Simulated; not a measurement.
# The cost of calculations on AlSiH3ClF

AlSiH3ClF (SMILES [F][AlH][SiH2]Cl) has 7 atoms, and is taken here as neutral and with spin multiplicity 3, which need not be its ground state. A run at the RPA@HF/6-31++G** level (102 basis functions) needed 3.5 s, on 2 threads of an Intel Xeon 6975P-C (Granite Rapids). Every run below took under ten seconds.

Neighbour distances include: Si–Cl 2.05 Å, Al–Si 2.43 Å, Al–F 1.65 Å, Si–H 1.48 Å. Single point, computed with an electronic-structure code. Settings: def2-SVP (83 functions); unrestricted; no search from other starts. r²SCAN-D4 took 3.3 s on 2 threads of an Arm Neoverse V2. Result: energy −1093.21196 hartree.

Another geometry was used too. Neighbour distances include: Si–Cl 2.11 Å, Al–Si 2.35 Å, Al–F 1.71 Å, Si–H 1.35 to 1.75 Å. The geometry need not be a minimum. Single point, computed with an electronic-structure code. Settings: 6-31++G** (102 functions); unrestricted. RPA@HF (no frozen orbitals) took 3.5 s on 2 threads of an Intel Xeon 6975P-C (Granite Rapids). Result: energy −1092.00500 hartree, correlation energy −0.57961 hartree.

The RPA@HF/6-31++G** run was launched with `dft run in.yaml --threads 2 --pin off --events-out ev --progress --plain --max-ram 4352MiB`.

Times are wall-clock times, each measured once on a host shared with other jobs, which makes it rough. The program was a development build of December 2026, and later builds may differ in speed. Unless noted, its times include a search for a lower state from other starts. The results hold for the settings shown, and need not be converged.
